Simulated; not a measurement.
# C2H4FInN2 at 2 levels of theory: results, times and hardware

C2H4FInN2 has 10 atoms, and is taken here with a charge of +1 and with spin multiplicity 2. A run at the B2PLYP/def2-TZVP level (229 basis functions) finished in 94 s, on 4 threads of an Arm Neoverse V1.

Neighbour distances include: In–N 2.01 Å, In–C 2.15 Å, C–F 1.34 Å, C–N 1.25 to 1.44 Å. Single points, computed with an electronic-structure code. Each run used 4 threads of an Arm Neoverse V1.

| Method | Basis | Energy (hartree) | Wall time | Notes |
| --- | --- | --- | --- | --- |
| r²SCAN+rVV10 | STO-3G (56 functions) | −5968.73143 | 21 s | restricted open-shell |
| B2PLYP | def2-TZVP (229 functions) | −477.43688 | 94 s | 9 frozen orbitals; unrestricted; core potential |

No ratio is drawn from the two times, since the runs differ in settings.

The B2PLYP/def2-TZVP run was launched with `dft run in.yaml --threads 4 --pin off --events-out ev --progress --plain --max-ram 10444MiB`.

Times are wall-clock times, each measured once on a host shared with other jobs, which makes it rough. The times of the program are those of a development build of December 2026. Unless noted, its times include a search for a lower state from other starts. Results belong to these settings; their convergence is not shown here.
